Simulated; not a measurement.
# How long does r²SCAN take for Rb3YCl6?

The system is a crystal of composition Rb3YCl6. A relaxation of cell and atoms at the r²SCAN+rVV10 level (10 atoms, 4×4×4 k mesh) needed 45 s, on 4 threads of an Arm Neoverse V1.

Starting cell: 10 atoms, space group Fm-3m, edges of 7.976 Å, angles of 60°, 35.88 Å³ per atom. Relaxation of cell and atoms, run with an electronic-structure code. Settings: plane waves to 500 eV with PAW; a 4×4×4 k mesh; no spin polarisation. r²SCAN+rVV10 took 45 s on 4 threads of an Arm Neoverse V1. Result: relaxed volume 35.82 Å³/atom, gap 5.31 eV.

Starting cell: 10 atoms, space group Fm-3m, edges of 8.142 Å, angles of 60°, 38.17 Å³ per atom. Relaxation of cell and atoms, computed with an electronic-structure code. Settings: plane waves to 420 eV with PAW; a 4×4×4 k mesh; no spin polarisation. PBEsol took 15 s on 4 threads of an Arm Neoverse V1. Result: relaxed volume 35.88 Å³/atom, gap 4.63 eV.

The r²SCAN+rVV10 run was launched with `dft run input.yaml --threads 4 --pin off --max-ram 4608MiB --backend cpu --events-out ev --progress --plain --runs-dir out`.

Each time is the wall time of a single run on a host shared with other jobs, which makes it rough. The times of the program are those of a development build of December 2026. Gaps are read on the k mesh, which can miss the band edges. Results belong to these settings; their convergence is not shown here.
